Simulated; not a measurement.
# What PBE and PBE0 cost for B8P8

B8P8 has 16 atoms, and is taken here with a charge of +1 and with spin multiplicity 2. A run at the PBE0-D4/def2-SVP level (256 basis functions) needed 52 s, on 4 threads of an Arm Neoverse V2. Every run below took under a minute.

Neighbour distances: P–P 2.25 to 2.34 Å, B–P 1.82 to 2.07 Å, B–B 1.54 to 2.01 Å. Single points, run with an electronic-structure code. Settings: def2-SVP (256 functions); unrestricted; no search from other starts. Each one ran with 4 threads of an Arm Neoverse V2.
- PBE-D4 (started from an earlier run): 30 s; energy −2926.88471 hartree
- PBE0-D4: 52 s; energy −2927.10225 hartree

No cost ratio is given, since the runs differ in settings.

The PBE0-D4 run was launched with `dft run in.yaml --threads 4 --pin off --events-out ev --progress --plain --max-ram 6963MiB`.

Each time is the wall time of a single run on a shared host, where other jobs can slow it. The program was a development build of December 2026, and later builds may differ in speed. The results hold for the settings shown, and need not be converged.
